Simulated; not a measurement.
# What HF and r²SCAN cost for BeAlSiH3

BeAlSiH3 has 6 atoms, and is taken here as neutral and with spin multiplicity 1. A run at the r²SCAN-D4/def2-SVP level (60 basis functions) finished in 1.2 s, on 2 threads of an Arm Neoverse V1.

Neighbour distances include: Al–Si 2.37 Å, Be–Si 2.18 Å, Be–Al 2.47 Å, Al–H 1.60 to 1.63 Å. Single points, run with an electronic-structure code. Each one ran with 2 threads of an Arm Neoverse V1.
- r²SCAN-D4 (def2-SVP, 60 functions; no search from other starts): 1.2 s; energy −548.10648 hartree
- HF (STO-3G, 26 functions): 0.10 s; energy −540.66839 hartree

No ratio is drawn from the two times, since the runs differ in settings.

The r²SCAN-D4/def2-SVP run was launched with `dft run input.yaml --threads 2 --pin off --max-ram 4350MiB --events-out events.jsonl --progress --plain --runs-dir runs`.

Each time is the wall time of a single run on a host shared with other jobs, which makes it rough. The times of the program are those of a development build of December 2026. Unless noted, its times include a search for a lower state from other starts. The results hold for the settings shown, and need not be converged.
